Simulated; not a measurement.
# W32SeS63 at 3 levels of theory: results, times and hardware

The system is a supercell of composition W32SeS63 with a charge of −1 per cell. A run at the HSE06 level (96 atoms, 1×1×1 shifted k mesh) finished in 1.9 min, on one NVIDIA H100 GPU and 4 threads of an AMD EPYC 7R13 (Zen 3), building on an earlier run. Every run below took under five minutes.

Cell: 96 atoms, edges of 12.508, 12.508 and 12.165 Å, angles of 90°, 90° and 120°, 17.17 Å³ per atom. Single points with forces, computed with an electronic-structure code. Settings: spin-polarised; total moment held. Hardware for each run: one NVIDIA H100 GPU and 4 threads of an AMD EPYC 7R13 (Zen 3).

| Method | Basis | k mesh | Gap (eV) | Largest force (eV/Å) | Net moment (μB) | Wall time | Notes |
| --- | --- | --- | --- | --- | --- | --- | --- |
| PBE | PAW (an earlier set), 420 eV | 2×2×2 shifted | none | 0.060 | 1.00 | 40 s | started from an earlier run; also populations, field gradients and analysis of states |
| r²SCAN | PAW (an earlier set), 500 eV | 1×1×1 shifted | 0.03 | 0.400 | 1.00 | 7.0 s |  |
| HSE06 | PAW (an earlier set), 420 eV | 1×1×1 shifted | – | 0.610 | – | 1.9 min | started from an earlier run; also populations, field gradients and analysis of states |

No ratio to PBE is drawn for r²SCAN or HSE06, since the runs differ in settings. At one k point in this cell, the results of HSE06 may be off.

Each time is the wall time of a single run on a host shared with other jobs, which makes it rough. Other jobs may have used the GPU too. The times of the program are those of a development build of December 2026. With spin, its times can include a search for a lower state. Gaps lie between the cell's highest filled and lowest empty level on the k mesh. The results hold for the settings shown, and need not be converged.
